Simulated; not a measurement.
# How long does CCSD(T) take for C2H4BNa?

C2H4BNa (SMILES C=C[BH][Na]) has 8 atoms, and is taken here as neutral and with spin multiplicity 1. A run at the CCSD(T)/def2-TZVPP level (181 basis functions) took 61 s, on 2 threads of an Arm Neoverse V1. Every run below took under five minutes.

Neighbour distances include: Na–B 2.50 Å, C–C 1.34 Å, B–C 1.53 Å, C–H 1.09 Å. Single points, run with an electronic-structure code. Settings: def2-TZVPP (181 functions). Hardware for each run: 2 threads of an Arm Neoverse V1.

| Method | Energy (hartree) | Correlation energy (hartree) | HOMO–LUMO gap (eV) | Wall time | Notes |
| --- | --- | --- | --- | --- | --- |
| PBE-D4 | −265.44382 | – | – | 2.5 s |  |
| r²SCAN-D4 | −265.60563 | – | – | 4.7 s |  |
| B3LYP-D4 | −265.74288 | – | – | 3.2 s |  |
| PBE0-D4 | −265.47117 | – | 3.12 | 2.8 s |  |
| ωB97M-V | −265.63503 | – | – | 11 s |  |
| CCSD(T) | −265.20825 | −0.66207 | – | 61 s | 4 frozen orbitals |

With matching settings and hardware, r²SCAN-D4 took about 1.9 times as long as PBE-D4, ωB97M-V about 4.3 times and CCSD(T) about 25 times.

The CCSD(T) run was launched with `dft run in.yaml --threads 2 --pin off --events-out ev --progress --plain --max-ram 4352MiB`.

Each time is the wall time of a single run on a shared host, where other jobs can slow it. The program was a development build of December 2026, and later builds may differ in speed. Unless noted, its times include a search for a lower state from other starts. Results belong to these settings; their convergence is not shown here.
